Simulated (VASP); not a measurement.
# How long does HSE06 take for YBi2H4I?

The system is a crystal of composition YBi2H4I. A run at the HSE06 level (8 atoms, 3×3×1 k mesh) needed 5.3 min in VASP, with 1 MPI rank on an AMD EPYC 7R13 (Zen 3).

Cell: 8 atoms, space group P4/mmm, edges of 3.888, 3.888 and 9.529 Å, angles of 90°, 18.01 Å³ per atom. Single point with forces and stress, run with VASP 6.6.1. Settings: plane waves to 400 eV with PAW (Bi_d, H, I, Y_sv); a 3×3×1 k mesh; no spin polarisation. HSE06 took 5.3 min with 1 MPI rank on an AMD EPYC 7R13 (Zen 3). Result: no gap, pressure −0.7 GPa, largest force 0.473 eV/Å.

The time of HSE06 includes a first step with PBE, which took 12 s.

Another cell: 8 atoms, space group P4/mmm, edges of 3.914, 3.914 and 9.591 Å, angles of 90°, 18.36 Å³ per atom. Single point with forces and stress, computed with VASP 6.6.1. Settings: plane waves to 500 eV with PAW (Bi_d, H, I, Y_sv); a 9×9×4 k mesh; no spin polarisation. PBEsol took 3.1 min with 1 MPI rank on an AMD EPYC 7R13 (Zen 3). Result: no gap, pressure −3.0 GPa, largest force 0.719 eV/Å.

The forces show that the atoms are well away from equilibrium.

Each step of the HSE06 run was launched with `mpirun -np 1 vasp_std > vasp.out`.

Times are wall-clock times, each measured once on a host shared with other jobs, which makes it rough. The 3×3×1 mesh is coarse, and a denser one would cost more. Results belong to these settings; their convergence is not shown here.
